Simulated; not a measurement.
# What r²SCAN and HSE06 cost for Al46GeO72

The system is a supercell of composition Al46GeO72 with a charge of −1 per cell. A run at the HSE06 level (119 atoms, 1×1×1 shifted k mesh) took 1.7 min, on one NVIDIA GB300 GPU and 8 threads of an Arm Neoverse V2.

Cell: 119 atoms, edges of 9.548, 9.548 and 13.014 Å, angles of 90°, 90° and 120°, 8.63 Å³ per atom. Single points with forces, populations and analysis of states, computed with an electronic-structure code. Settings: a 1×1×1 shifted k mesh; spin-polarised; symmetry off. Hardware for each run: one NVIDIA GB300 GPU and 8 threads of an Arm Neoverse V2.

| Method | Basis | Gap (eV) | Largest force (eV/Å) | Net moment (μB) | Wall time |
| --- | --- | --- | --- | --- | --- |
| r²SCAN | PAW, 500 eV | 0.14 | 0.138 | 1.00 | 14 s |
| HSE06 | PAW, 420 eV | 0.54 | 0.576 | 1.00 | 1.7 min |

No cost ratio is given, since the runs differ in settings. At one k point in this cell, the results of HSE06 may be off.

The HSE06 run was launched with `dft run in.yaml --threads 8 --pin off --max-ram 118750MiB --runs-dir r --events-out ev --progress --plain --backend cuda --devices 0,`.

Times are wall-clock times, each measured once on a shared host, where other jobs can slow it. Other jobs may have used the GPU too. The program was a development build of December 2026, and later builds may differ in speed. With spin, its times can include a search for a lower state. Gaps lie between the cell's highest filled and lowest empty level on the k mesh. The 1×1×1 mesh is coarse, and a denser one would cost more. The results hold for the settings shown, and need not be converged.
